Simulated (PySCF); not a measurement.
# The cost of calculations on C4H11BO2S

C4H11BO2S (SMILES COB(CCS)OC) has 19 atoms, and is taken here as neutral and with spin multiplicity 1. A TDDFT calculation at the PBE0/def2-SVPD level (261 basis functions) took 2.0 min in PySCF, on 1 thread of an Arm Neoverse N1. Every run below took under five minutes.

Neighbour distances include: C–S 1.84 Å, C–O 1.41 Å, B–O 1.35 to 1.36 Å, C–C 1.52 Å. TDDFT calculations with polarisability, run with PySCF 2.14.0 (with in-house routines). Settings: density fitting.

| Method | Basis | Lowest singlet excitation (eV) | HOMO–LUMO gap (eV) | Wall time | Hardware | Notes |
| --- | --- | --- | --- | --- | --- | --- |
| CAM-B3LYP | pcSseg-0 (98 functions) | 6.17 | 10.29 | 13 s | 1 thread, Arm Neoverse V2 | 3 singlets and 5 triplets |
| PBE0 | def2-SVPD (261 functions) | 5.42 | 6.72 | 2.0 min | 1 thread, Arm Neoverse N1 | 6 singlets and 2 triplets; also fields on a grid |

No cost ratio is given, since the runs differ in hardware and settings.

Each time is the wall time of a single run on a host shared with other jobs, which makes it rough. Results belong to these settings; their convergence is not shown here.
